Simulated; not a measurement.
Timings for Tl3Cl3: PBE, CCSD(T) and more

Tl3Cl3 has 6 atoms, and is taken here with a charge of +1 and with spin multiplicity 2. A run at the CCSD(T)/def2-SVP level (132 basis functions) needed 1.9 min, on 4 threads of an Arm Neoverse V2, building on an earlier run.

Neighbour distances: Tl–Cl 2.72 to 3.00 Å. No bond of normal length joins Tl2Cl2 and TlCl, which come within 3.13 Å. Single points, run with an electronic-structure code. Settings: unrestricted; no search from other starts; core potential; started from an earlier run. Hardware for each run: 4 threads of an Arm Neoverse V2.

Method      Basis                      Energy (hartree)  Correlation energy (hartree)  Wall time  Notes
PBE-D4      def2-TZVP (261 functions)  −1897.76123       –                             9.5 s      also forces
r²SCAN-D4   def2-TZVP (261 functions)  −1898.34866       –                             20 s
LC-ωPBE     def2-TZVP (261 functions)  −1897.85003       –                             14 s
PBE0-D4     def2-TZVP (261 functions)  −1897.74505       –                             24 s
r²SCANh-D4  def2-TZVP (261 functions)  −1898.26897       –                             34 s
MP2         def2-TZVP (261 functions)  −1894.73861       −1.64643                      22 s       27 frozen orbitals
CCSD(T)     def2-SVP (132 functions)   −1893.29714       −0.66582                      1.9 min    27 frozen orbitals

No ratio to PBE-D4/def2-TZVP is drawn for the higher levels, since the runs differ in settings.

The CCSD(T)/def2-SVP run was launched with:
    dft run in.yaml --threads 4 --pin off --events-out ev --progress --plain --max-ram 4787MiB

Times are wall-clock times, each measured once on a host shared with other jobs, which makes it rough. The program was a development build of December 2026, and later builds may differ in speed. The results hold for the settings shown, and need not be converged.
